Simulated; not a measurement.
# The cost of calculations on CH4Cl2SiTe

CH4Cl2SiTe (SMILES C[Si](Cl)(Cl)[TeH]) has 9 atoms, and is taken here as neutral and with spin multiplicity 1. A run at the CCSD(T)/def2-SVP level (114 basis functions) needed 14 s, on 2 threads of an Intel Xeon Platinum 8259CL (Cascade Lake). Every run below took under a minute.

Neighbour distances include: Si–Te 2.51 Å, Si–Cl 2.08 Å, Si–C 1.86 Å, Te–H 1.67 Å. Single points, run with an electronic-structure code. Settings: core potential. Each run used 2 threads of an Intel Xeon Platinum 8259CL (Cascade Lake).
- PBE0 (def2-SVPD, 165 functions; also forces): 10 s; energy −1517.70926 hartree, HOMO–LUMO gap 5.61 eV, dipole 2.10 D
- MP2 (def2-TZVPP, 263 functions; 20 frozen orbitals): 11 s; energy −1516.46654 hartree, correlation energy −1.13954 hartree
- CCSD(T) (def2-SVP, 114 functions; 20 frozen orbitals): 14 s; energy −1515.54590 hartree, correlation energy −0.69750 hartree

No ratio to PBE0/def2-SVPD is drawn for MP2/def2-TZVPP or CCSD(T)/def2-SVP, since the runs differ in settings.

Another geometry was used too. Neighbour distances include: Si–Te 2.49 Å, Si–Cl 2.03 Å, Si–C 1.90 Å, Te–H 1.64 Å. Single point, run with an electronic-structure code. Settings: def2-SVP (114 functions); no search from other starts; core potential. r²SCAN-D4 took 2.7 s on 2 threads of an Intel Xeon Platinum 8259CL (Cascade Lake). Result: energy −1518.14876 hartree.

The CCSD(T)/def2-SVP run was launched with `dft run input.yaml --threads 2 --pin off --max-ram 4350MiB --events-out events.jsonl --progress --plain --runs-dir runs`.

Times are wall-clock times, each measured once on a host shared with other jobs, which makes it rough. The program was a development build of December 2026, and later builds may differ in speed. Unless noted, its times include a search for a lower state from other starts. The results hold for the settings shown, and need not be converged.
